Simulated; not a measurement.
# What HF and r²SCAN cost for GaSiH3BrCl

GaSiH3BrCl has 7 atoms, and is taken here as neutral and with spin multiplicity 1. A run at the r²SCAN-D4/def2-SVP level (115 basis functions) needed 2.1 s, on 2 threads of an Intel Xeon Platinum 8375C (Ice Lake).

Neighbour distances: Ga–Cl 2.54 Å, Ga–Si 2.67 Å, Br–H 1.42 Å. No bond of normal length joins HBr, GaSiCl, H and H, which come within 0.82 Å. Single points, run with an electronic-structure code. Each one ran with 2 threads of an Intel Xeon Platinum 8375C (Ice Lake).

| Method | Basis | Energy (hartree) | HOMO–LUMO gap (eV) | Wall time | Notes |
| --- | --- | --- | --- | --- | --- |
| r²SCAN-D4 | def2-SVP (115 functions) | −5249.56601 | 0.27 | 2.1 s | no search from other starts |
| HF | STO-3G (57 functions) | −5187.30173 | – | 3.9 s |  |

No ratio is drawn from the two times, since the runs differ in settings.

The r²SCAN-D4/def2-SVP run was launched with `dft run input.yaml --threads 2 --pin off --max-ram 4350MiB --events-out events.jsonl --progress --plain --runs-dir runs`.

Times are wall-clock times, each measured once on a shared host, where other jobs can slow it. The times of the program are those of a development build of December 2026. Unless noted, its times include a search for a lower state from other starts. Results belong to these settings; their convergence is not shown here.
